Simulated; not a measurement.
# C2H6OSn at 2 levels of theory: results, times and hardware

C2H6OSn (SMILES CC=[O+][SnH2-]) has 10 atoms, and is taken here as neutral and with spin multiplicity 1. A run at the r²SCAN-D4/def2-SVP level (98 basis functions) finished in 1.8 s, on 2 threads of an Arm Neoverse V1. Every run below took under ten seconds.

Neighbour distances include: Sn–O 2.49 Å, C–O 1.21 Å, C–C 1.47 Å, Sn–H 1.84 Å. Single points, computed with an electronic-structure code. Each run used 2 threads of an Arm Neoverse V1.
- r²SCAN-D4 (def2-SVP, 98 functions; no search from other starts; core potential): 1.8 s; energy −369.17486 hartree
- HF (STO-3G, 48 functions): 0.40 s; energy −6115.33498 hartree

No ratio is drawn from the two times, since the runs differ in settings.

The r²SCAN-D4/def2-SVP run was launched with `dft run input.yaml --threads 2 --pin off --max-ram 4350MiB --events-out events.jsonl --progress --plain --runs-dir runs`.

Each time is the wall time of a single run on a host shared with other jobs, which makes it rough. The times of the program are those of a development build of December 2026. Unless noted, its times include a search for a lower state from other starts. The results hold for the settings shown, and need not be converged.
